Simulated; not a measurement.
# AlBH4SeO: results and run times by method

AlBH4SeO (SMILES B[O][AlH][SeH]) has 8 atoms, and is taken here as neutral and with spin multiplicity 1. A run at the CCSD(T)/def2-SVP level (98 basis functions) took 7.8 s, on 2 threads of an Arm Neoverse V1. Every run below took under a minute.

Neighbour distances include: Al–Se 2.31 Å, Al–O 1.70 Å, B–O 1.34 Å, Se–H 1.48 Å. Single points, run with an electronic-structure code. Each run used 2 threads of an Arm Neoverse V1.

| Method | Basis | Energy (hartree) | Correlation energy (hartree) | HOMO–LUMO gap (eV) | Dipole (D) | Wall time | Notes |
| --- | --- | --- | --- | --- | --- | --- | --- |
| PBE0 | def2-TZVPD (213 functions) | −2746.11441 | – | 6.46 | 1.52 | 10 s | also forces |
| MP2 | def2-TZVPP (208 functions) | −2744.51213 | −0.68272 | – | – | 5.4 s | 16 frozen orbitals |
| CCSD(T) | def2-SVP (98 functions) | −2743.93376 | −0.60933 | – | – | 7.8 s | 16 frozen orbitals |

No ratio to PBE0/def2-TZVPD is drawn for MP2/def2-TZVPP or CCSD(T)/def2-SVP, since the runs differ in settings.

Another geometry was used too. Neighbour distances include: Al–Se 2.30 Å, Al–O 1.66 Å, B–O 1.33 Å, Se–H 1.45 Å. Single point, computed with an electronic-structure code. Settings: def2-SVP (98 functions); no search from other starts. r²SCAN-D4 took 2.2 s on 2 threads of an Arm Neoverse V1. Result: energy −2746.04391 hartree.

The CCSD(T)/def2-SVP run was launched with `dft run input.yaml --threads 2 --pin off --max-ram 4350MiB --events-out events.jsonl --progress --plain --runs-dir runs`.

Times are wall-clock times, each measured once on a host shared with other jobs, which makes it rough. The times of the program are those of a development build of December 2026. Unless noted, its times include a search for a lower state from other starts. The results hold for the settings shown, and need not be converged.
